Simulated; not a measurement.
# CH4AlF3O at 3 levels of theory: results, times and hardware

CH4AlF3O (SMILES FC[OH+][AlH-]([F])[F]) has 10 atoms, and is taken here as neutral and with spin multiplicity 1. A run at the CCSD(T)/def2-SVP level (108 basis functions) finished in 16 s, on 2 threads of an Arm Neoverse V1.

Neighbour distances include: Al–F 1.68 Å, Al–O 1.99 Å, C–F 1.34 Å, C–O 1.41 Å. Single points, run with an electronic-structure code. Each run used 2 threads of an Arm Neoverse V1.
- MP2 (def2-TZVPP, 253 functions; 10 frozen orbitals): 6.6 s; energy −656.91751 hartree, correlation energy −1.24861 hartree
- CCSD(T) (def2-SVP, 108 functions; 10 frozen orbitals): 16 s; energy −656.06335 hartree, correlation energy −0.99931 hartree

No ratio is drawn from the two times, since the runs differ in settings.

Another geometry was used too. Neighbour distances include: Al–F 1.66 Å, Al–O 1.94 Å, C–F 1.36 Å, C–O 1.39 Å. Single point, computed with an electronic-structure code. Settings: def2-SVP (108 functions); no search from other starts. r²SCAN-D4 took 2.1 s on 2 threads of an Arm Neoverse V1. Result: energy −657.24213 hartree, HOMO–LUMO gap 7.70 eV.

The CCSD(T)/def2-SVP run was launched with `dft run input.yaml --threads 2 --pin off --max-ram 5220MiB --events-out events.jsonl --progress --plain --runs-dir runs`.

Each time is the wall time of a single run on a shared host, where other jobs can slow it. The program was a development build of December 2026, and later builds may differ in speed. Unless noted, its times include a search for a lower state from other starts. Results belong to these settings; their convergence is not shown here.
